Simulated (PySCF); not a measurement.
# C5H6NO at 2 levels of theory: results, times and hardware

C5H6NO (SMILES N#CCC1([O-])CC1) has 13 atoms, and is taken here with a charge of −1 and with spin multiplicity 1. An NMR calculation at the PBE0/pcSseg-1 level (149 basis functions) needed 11 s in PySCF, on 1 thread of an Intel Xeon 6975P-C (Granite Rapids). Every run below took under a minute.

Neighbour distances: C–O 1.28 Å, C–N 1.15 Å, C–C 1.41 to 1.62 Å, C–H 1.08 to 1.09 Å. NMR calculations with field gradients, computed with PySCF 2.14.0 (with in-house routines). Settings: density fitting. Each one ran with 1 thread of an Intel Xeon 6975P-C (Granite Rapids).

| Method | Basis | Mean C shielding (ppm) | Mean H shielding (ppm) | HOMO–LUMO gap (eV) | Wall time |
| --- | --- | --- | --- | --- | --- |
| PBE0 | pcSseg-1 (149 functions) | 133.9 | 30.91 | 5.08 | 11 s |
| ωB97X-D | def2-TZVP (253 functions) | 136.2 | 31.17 | 8.74 | 52 s |

No ratio is drawn from the two times, since the runs differ in settings.

Each time is the wall time of a single run on a shared host, where other jobs can slow it. Results belong to these settings; their convergence is not shown here.
